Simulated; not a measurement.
# How long does CCSD(T) take for C4H7AlO3?

C4H7AlO3 has 15 atoms, and is taken here with a charge of +1 and with spin multiplicity 2. A run at the CCSD(T)/def2-TZVPP level (357 basis functions) took 3.3 min, on one NVIDIA H100 GPU and 2 threads of an AMD EPYC 7R13 (Zen 3). Every run below took under five minutes.

Neighbour distances include: Al–O 1.71 to 1.84 Å, Al–C 1.94 Å, C–O 1.26 Å, C–C 1.39 Å. Single points, run with an electronic-structure code. Settings: unrestricted. Each run used one NVIDIA H100 GPU and 2 threads of an AMD EPYC 7R13 (Zen 3).

| Method | Basis | Energy (hartree) | Correlation energy (hartree) | Wall time | Notes |
| --- | --- | --- | --- | --- | --- |
| PBE-D4 | def2-TZVPP (357 functions) | −624.16434 | – | 24 s |  |
| r²SCAN-D4 | def2-TZVPP (357 functions) | −624.50928 | – | 25 s |  |
| B3LYP-D4 | def2-TZVPP (357 functions) | −624.77055 | – | 24 s |  |
| PBE0-D4 | def2-TZVPP (357 functions) | −624.18329 | – | 18 s |  |
| ωB97M-V | def2-TZVPP (357 functions) | −624.56052 | – | 27 s |  |
| B2PLYP | def2-TZVPP (357 functions) | −624.31446 | – | 25 s | 12 frozen orbitals |
| MP2 | def2-QZVPP (679 functions) | −623.55328 | −1.45997 | 29 s | 12 frozen orbitals |
| CCSD(T) | def2-TZVPP (357 functions) | −623.54180 | −1.47334 | 3.3 min | 12 frozen orbitals |

No ratio to PBE-D4/def2-TZVPP is drawn for the higher levels, because of different settings or searches for a lower state. ⟨S²⟩ of the unrestricted determinant reaches 0.96, against 0.75 for a pure spin state. A busy host probably lengthened these runs.

The CCSD(T)/def2-TZVPP run was launched with `dft run in.yaml --threads 2 --pin off --events-out ev --progress --plain --max-ram 32768MiB --backend cuda --devices 0, --max-vram 18GiB`.

Each time is the wall time of a single run on a shared host, where other jobs can slow it. Other jobs may have used the GPU too. The times of the program are those of a development build of December 2026. Unless noted, its times include a search for a lower state from other starts. Results belong to these settings; their convergence is not shown here.
